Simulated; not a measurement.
# How long does CCSD(T) take for C3H7ClSi?

C3H7ClSi (SMILES CC=C[SiH2]Cl) has 12 atoms, and is taken here as neutral and with spin multiplicity 1. A run at the CCSD(T)/def2-TZVPP level (275 basis functions) finished in 3.3 min, on 4 threads of an Arm Neoverse V2. Every run below took under five minutes.

Neighbour distances include: Si–Cl 2.07 Å, Si–C 1.85 Å, C–C 1.33 to 1.49 Å, Si–H 1.48 Å. Single points, computed with an electronic-structure code. Each run used 4 threads of an Arm Neoverse V2.

| Method | Basis | Energy (hartree) | Correlation energy (hartree) | HOMO–LUMO gap (eV) | Dipole (D) | Wall time | Notes |
| --- | --- | --- | --- | --- | --- | --- | --- |
| LDA | def2-TZVPP (275 functions) | −864.54483 | – | 4.81 | – | 1.4 s |  |
| revPBE-D4 | def2-TZVPP (275 functions) | −868.17045 | – | 4.91 | – | 2.2 s |  |
| B97M-V | def2-TZVPP (275 functions) | −868.13644 | – | 5.36 | – | 11 s |  |
| r²SCAN-D4 | def2-TZVPP (275 functions) | −868.19435 | – | 5.30 | 2.22 | 5.5 s | also forces |
| CAM-B3LYP-D4 | def2-TZVPP (275 functions) | −868.28158 | – | 9.36 | – | 4.1 s |  |
| HSE06-D4 | def2-TZVPP (275 functions) | −867.88754 | – | 6.16 | – | 3.8 s |  |
| PBE0-D4 | def2-TZVPP (275 functions) | −867.90991 | – | 6.93 | – | 3.5 s |  |
| B2PLYP | def2-TZVPP (275 functions) | −867.95999 | – | – | – | 6.5 s | 13 frozen orbitals |
| MP2 | def2-QZVPP (521 functions) | −867.11630 | −0.87105 | – | – | 27 s | 13 frozen orbitals |
| RPA@PBE | def2-TZVPP (275 functions) | −867.54406 | −1.38281 | – | – | 6.0 s | 13 frozen orbitals |
| CCSD(T) | def2-TZVPP (275 functions) | −867.12496 | −0.90692 | – | – | 3.3 min | 13 frozen orbitals |

With matching settings and hardware, B2PLYP/def2-TZVPP took about 4.5 times as long as LDA/def2-TZVPP, RPA@PBE/def2-TZVPP about 4.1 times and CCSD(T)/def2-TZVPP about 130 times. No ratio to LDA/def2-TZVPP is drawn for r²SCAN-D4/def2-TZVPP or MP2/def2-QZVPP, since the runs differ in settings.

The CCSD(T)/def2-TZVPP run was launched with `dft run in.yaml --threads 4 --pin off --events-out ev --progress --plain --max-ram 10444MiB`.

Times are wall-clock times, each measured once on a host shared with other jobs, which makes it rough. The program was a development build of December 2026, and later builds may differ in speed. Unless noted, its times include a search for a lower state from other starts. The results hold for the settings shown, and need not be converged.
